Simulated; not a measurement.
CH4BClS at 9 levels of theory: results, times and hardware

CH4BClS (SMILES CSBCl) has 8 atoms, and is taken here as neutral and with spin multiplicity 3, which need not be its ground state. A run at the CCSD(T)/cc-pVDZ level (84 basis functions) finished in 83 s, on 1 thread of an Arm Neoverse V1. Every run below took under five minutes.

Neighbour distances include: C–S 1.81 Å, B–Cl 1.75 Å, B–S 1.77 Å, C–H 1.09 Å. Single points, computed with an electronic-structure code. Settings: cc-pVDZ (84 functions); unrestricted. Each run used 1 thread of an Arm Neoverse V1.

Method   Energy (hartree)  Correlation energy (hartree)  Wall time  Notes
PBE      −923.19265        –                             30 s
SVWN5    −920.12393        –                             15 s
r²SCAN   −923.55646        –                             44 s
HF       −921.82025        –                             7.5 s
B3LYP    −923.68378        –                             25 s
PBE0     −923.27838        –                             25 s
ωB97M-V  −923.55287        –                             3.1 min
MP2      −922.29444        −0.47419                      9.0 s      12 frozen orbitals
CCSD(T)  −922.36485        −0.54460                      83 s       12 frozen orbitals

No ratio to PBE is drawn for the higher levels, because of different settings or searches for a lower state. MP2 gives 87 % of the correlation energy of CCSD(T).

The CCSD(T) run was launched with:
    dft run run.yaml --threads 1 --pin off --max-ram 2610MiB --events-out events.jsonl --progress --plain --runs-dir runs

Times are wall-clock times, each measured once on a host shared with other jobs, which makes it rough. The times of the program are those of a development build of December 2026. Unless noted, its times include a search for a lower state from other starts. The results hold for the settings shown, and need not be converged.
